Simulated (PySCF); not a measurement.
# C3H4CuO2: results and run times by method

C3H4CuO2 has 10 atoms, and is taken here with a charge of +1 and with spin multiplicity 1. A run at the PBE0-D3(BJ)/def2-TZVP level (224 basis functions) took 18 s in PySCF, on 1 thread of an Intel Xeon Platinum 8375C (Ice Lake). Every run below took under a minute.

Neighbour distances: Cu–O 1.91 Å, C–O 1.20 to 1.23 Å, C–C 1.48 to 1.52 Å, C–H 1.10 to 1.11 Å. Single points, computed with PySCF 2.14.0 (with in-house routines). Settings: def2-TZVP (224 functions); density fitting. Each run used 1 thread of an Intel Xeon Platinum 8375C (Ice Lake).
- PBE-D3(BJ): 40 s; energy −1906.97988 hartree, HOMO–LUMO gap 1.27 eV
- B97-2: 23 s; energy −1907.82878 hartree, HOMO–LUMO gap 3.64 eV
- PBE0-D3(BJ): 18 s; energy −1906.98676 hartree, HOMO–LUMO gap 3.91 eV
- ωB97X-D3(BJ): 27 s; energy −1907.57005 hartree, HOMO–LUMO gap 8.51 eV

With matching settings and hardware, PBE0-D3(BJ) took about 0.43 times as long as PBE-D3(BJ). A ratio under one can come from fewer iterations or a quieter host.

Times are wall-clock times, each measured once on a host shared with other jobs, which makes it rough. Results belong to these settings; their convergence is not shown here.
